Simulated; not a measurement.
# The cost of calculations on CH3AlSiSn

CH3AlSiSn (SMILES [CH]1=[Si]=[SnH][AlH]1) has 7 atoms, and is taken here as neutral and with spin multiplicity 1. A run at the r²SCAN-D4/def2-SVP level (91 basis functions) finished in 3.6 s, on 1 thread of an Arm Neoverse V1. Every run below took under ten seconds.

Neighbour distances include: Sn–Si 2.67 Å, Al–Sn 2.58 Å, Si–C 1.79 Å, Al–C 2.00 Å. Single points, run with an electronic-structure code. Hardware for each run: 1 thread of an Arm Neoverse V1.
- r²SCAN-D4 (def2-SVP, 91 functions; no search from other starts; core potential): 3.6 s; energy −785.85067 hartree
- HF (STO-3G, 53 functions): 1.1 s; energy −6526.88996 hartree

No cost ratio is given, since the runs differ in settings.

The r²SCAN-D4/def2-SVP run was launched with `dft run input.yaml --threads 1 --pin off --max-ram 2610MiB --events-out events.jsonl --progress --plain --runs-dir runs`.

Each time is the wall time of a single run on a host shared with other jobs, which makes it rough. The times of the program are those of a development build of December 2026. Unless noted, its times include a search for a lower state from other starts. Results belong to these settings; their convergence is not shown here.
